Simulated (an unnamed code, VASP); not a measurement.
# How long does HSE06 take for Ga?

The system is Ga in a periodic box. A run at the HSE06 level (1 atom, 1×1×1 k mesh) finished in 9.3 min in VASP, with 1 MPI rank on an Intel Xeon.

Cell: 1 atom, edges of 12.000, 12.600 and 13.200 Å, angles of 90°. Single points with populations, run with VASP 6.6.1. Settings: a 1×1×1 k mesh; spin-polarised.

| Method | Basis | Gap (eV) | Net moment (μB) | Wall time | Hardware |
| --- | --- | --- | --- | --- | --- |
| PBE | PAW (Ga_d), 400 eV | 0.26 | 1.00 | 5.8 min | 1 MPI rank, Intel Xeon (Emerald Rapids) |
| r²SCAN | PAW (Ga_d), 440 eV | 0.72 | 1.00 | 11 min | 1 MPI rank, Intel Xeon 6975P-C (Granite Rapids) |
| HSE06 | PAW (Ga_d), 400 eV | 1.13 | 1.00 | 9.3 min | 1 MPI rank, Intel Xeon |

No ratio to PBE is drawn for r²SCAN or HSE06, since the runs differ in hardware and settings. The gap is 0.87 eV wider with HSE06 than with PBE. The times of r²SCAN and HSE06 include a first step with PBE, which took 3.9 min and 2.9 min.

The cell is the same as above. Single points with populations and fields on a grid, computed with the unnamed code. Settings: a 1×1×1 k mesh; spin-polarised.

| Method | Basis | Net moment (μB) |
| --- | --- | --- |
| PBE | PAW, 420 eV | 1.00 |
| r²SCAN | PAW, 500 eV | 1.00 |
| HSE06 | PAW, 420 eV | 1.00 |

No ratio to PBE is drawn for r²SCAN or HSE06, since the runs differ in hardware or settings.

Each step of the HSE06 (VASP) run was launched with `mpirun -np 1 vasp_gam > vasp.out`.

Times are wall-clock times, each measured once on a host shared with other jobs, which makes it rough. Gaps lie between the cell's highest filled and lowest empty level on the k mesh. Some runs may not have reached the lowest state. Results belong to these settings; their convergence is not shown here.
